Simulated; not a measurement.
# The cost of calculations on Be12Ti

The system is a crystal of composition Be12Ti. A relaxation of cell and atoms at the r²SCAN level (13 atoms, 10×10×10 k mesh) finished in 2.8 min, on 1 thread of a virtual AMD Turin (Zen 5).

Starting cell: 13 atoms, space group I4/mmm, edges of 5.582 Å, angles of 98°, 98° and 136.2°, 8.59 Å³ per atom. Relaxations of cell and atoms, computed with an electronic-structure code. Settings: a 10×10×10 k mesh; no spin polarisation.

| Method | Basis | Relaxed volume (Å³/atom) | Gap (eV) | Wall time | Hardware | Notes |
| --- | --- | --- | --- | --- | --- | --- |
| PBE-D3(BJ) | PAW, 420 eV | 8.07 | none | 1.7 min | 1 thread, Arm Neoverse V2 |  |
| r²SCAN | PAW, 500 eV | 8.55 | none | 2.8 min | 1 thread, virtual AMD Turin (Zen 5) | also fields on a grid |

No ratio is drawn from the two times, since the runs differ in hardware and settings.

The r²SCAN run was launched with `dft run input.yaml --threads 1 --pin off --max-ram 3072MiB --backend cpu --events-out ev --progress --plain --runs-dir out`.

Times are wall-clock times, each measured once on a shared host, where other jobs can slow it. The program was a development build of December 2026, and later builds may differ in speed. The results hold for the settings shown, and need not be converged.
